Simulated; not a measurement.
Timings for GaBH2F2: HF and r²SCAN

GaBH2F2 (SMILES [BH2][Ga]([F])[F]) has 6 atoms, and is taken here as neutral and with spin multiplicity 1. A run at the r²SCAN-D4/def2-SVP level (84 basis functions) needed 0.96 s, on 1 thread of an Intel Xeon 6975P-C (Granite Rapids). Every run below took under ten seconds.

Neighbour distances: Ga–F 1.77 Å, Ga–B 2.06 Å, B–H 1.16 Å. Single points, computed with an electronic-structure code. Hardware for each run: 1 thread of an Intel Xeon 6975P-C (Granite Rapids).

Method     Basis                    Energy (hartree)  HOMO–LUMO gap (eV)  Wall time  Notes
r²SCAN-D4  def2-SVP (84 functions)  −2150.10053       4.09                0.96 s     no search from other starts
HF         STO-3G (35 functions)    −2122.46726       –                   0.18 s

No ratio is drawn from the two times, since the runs differ in settings.

The r²SCAN-D4/def2-SVP run was launched with:
    dft run input.yaml --threads 1 --pin off --max-ram 2610MiB --events-out events.jsonl --progress --plain --runs-dir runs

Each time is the wall time of a single run on a shared host, where other jobs can slow it. The times of the program are those of a development build of December 2026. Unless noted, its times include a search for a lower state from other starts. Results belong to these settings; their convergence is not shown here.
